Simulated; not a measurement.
# The cost of calculations on CHBClSi

CHBClSi (SMILES Cl[B-]1=[Si]=C1) has 5 atoms, and is taken here with a charge of −1 and with spin multiplicity 1. A run at the CCSD(T)/def2-SVPD level (99 basis functions) finished in 17 s, on 1 thread of an Intel Xeon at 2.5 GHz (Skylake/Cascade Lake). Every run below took under a minute.

Neighbour distances include: B–Cl 1.84 Å, Si–C 1.84 Å, B–Si 1.94 Å, B–C 1.45 Å. Single points, run with an electronic-structure code. Each run used 1 thread of an Intel Xeon at 2.5 GHz (Skylake/Cascade Lake).

| Method | Basis | Energy (hartree) | Correlation energy (hartree) | HOMO–LUMO gap (eV) | Wall time | Notes |
| --- | --- | --- | --- | --- | --- | --- |
| PBE0 | def2-TZVPD (172 functions) | −812.96194 | – | 4.03 | 14 s | also forces |
| MP2 | def2-TZVPPD (190 functions) | −812.16422 | −0.56427 | – | 15 s | 12 frozen orbitals |
| CCSD(T) | def2-SVPD (99 functions) | −811.80390 | −0.51877 | – | 17 s | 12 frozen orbitals |

No ratio to PBE0/def2-TZVPD is drawn for MP2/def2-TZVPPD or CCSD(T)/def2-SVPD, since the runs differ in settings.

Another geometry was used too. Neighbour distances include: B–Cl 1.91 Å, Si–C 1.86 Å, B–Si 1.91 Å, B–C 1.44 Å. Single point, run with an electronic-structure code. Settings: def2-SVPD (99 functions); no search from other starts. r²SCAN-D4 took 5.1 s on 1 thread of an Intel Xeon at 2.5 GHz (Skylake/Cascade Lake). Result: energy −812.90606 hartree.

The CCSD(T)/def2-SVPD run was launched with `dft run input.yaml --threads 1 --pin off --max-ram 2610MiB --events-out events.jsonl --progress --plain --runs-dir runs`.

Each time is the wall time of a single run on a shared host, where other jobs can slow it. The times of the program are those of a development build of December 2026. Unless noted, its times include a search for a lower state from other starts. Results belong to these settings; their convergence is not shown here.
